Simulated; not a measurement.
# The cost of calculations on CuSO2

CuSO2 (SMILES O=S=O.[Cu+]) has 4 atoms, and is taken here with a charge of +1 and with spin multiplicity 1. A run at the CCSD(T)/def2-TZVPPD level (198 basis functions) finished in 20 s, on 4 threads of an Arm Neoverse V1. Every run below took under a minute.

Neighbour distances: S–O 1.42 to 1.47 Å. No bond of normal length joins Cu and SO2, which come within 2.85 Å. Single points, computed with an electronic-structure code. Settings: def2-TZVPPD (198 functions). Each one ran with 4 threads of an Arm Neoverse V1.

| Method | Energy (hartree) | Correlation energy (hartree) | HOMO–LUMO gap (eV) | Wall time | Notes |
| --- | --- | --- | --- | --- | --- |
| PBE-D4 | −2188.38166 | – | – | 1.9 s |  |
| r²SCAN-D4 | −2188.81943 | – | – | 3.7 s |  |
| B3LYP-D4 | −2189.00433 | – | – | 2.4 s |  |
| PBE0-D4 | −2188.40118 | – | 4.61 | 2.5 s |  |
| ωB97M-V | −2188.80332 | – | – | 7.5 s |  |
| CCSD(T) | −2187.10766 | −1.09358 | – | 20 s | 16 frozen orbitals |

With matching settings and hardware, r²SCAN-D4 took about 1.9 times as long as PBE-D4, ωB97M-V about 4.0 times and CCSD(T) about 11 times.

The CCSD(T) run was launched with `dft run in.yaml --threads 4 --pin off --events-out ev --progress --plain --max-ram 9574MiB`.

Each time is the wall time of a single run on a shared host, where other jobs can slow it. The times of the program are those of a development build of December 2026. Unless noted, its times include a search for a lower state from other starts. Results belong to these settings; their convergence is not shown here.
